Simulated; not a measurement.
# C2H6BFO2 at 8 levels of theory: results, times and hardware

C2H6BFO2 has 12 atoms, and is taken here as neutral and with spin multiplicity 1. A run at the CCSD(T)/def2-QZVPP level (516 basis functions) took 26 s, on one NVIDIA H100 GPU and 4 threads of an AMD EPYC 7R13 (Zen 3). Every run below took under a minute.

Neighbour distances: B–F 1.33 Å, C–O 1.40 Å, B–O 1.35 Å, C–H 1.10 Å. Single points, computed with an electronic-structure code. Hardware for each run: one NVIDIA H100 GPU and 4 threads of an AMD EPYC 7R13 (Zen 3).

| Method | Basis | Energy (hartree) | Dipole (D) | Wall time | Notes |
| --- | --- | --- | --- | --- | --- |
| PBE-D4 | def2-TZVPP | −354.85868 | 1.95 | 2.0 s | also forces |
| r²SCAN-D4 | def2-TZVPP | −355.08194 | 1.99 | 1.9 s | also forces |
| B3LYP-D4 | def2-TZVPP | −355.28453 | 2.05 | 2.2 s | also forces |
| PBE0-D4 | def2-TZVPP | −354.87744 | 2.04 | 2.4 s | also forces |
| ωB97M-V | def2-TZVPP | −355.13957 | 2.04 | 2.7 s | also forces |
| B2PLYP | def2-TZVPP | −355.01528 | – | 1.9 s |  |
| MP2 | def2-TZVPP | −354.54302 | – | 1.8 s |  |
| CCSD(T) | def2-TZVPP | −354.61686 | – | 3.0 s |  |
| CCSD(T) | def2-QZVPP (516 functions) | −354.71890 | – | 26 s |  |

No ratio to PBE-D4/def2-TZVPP is drawn for the higher levels, because of different settings or a GPU on a shared host.

Each time is the wall time of a single run on a host shared with other jobs, which makes it rough. Other jobs may have used the GPU too. The times of the program are those of a development build of December 2026. Unless noted, its times include a search for a lower state from other starts. The results hold for the settings shown, and need not be converged.
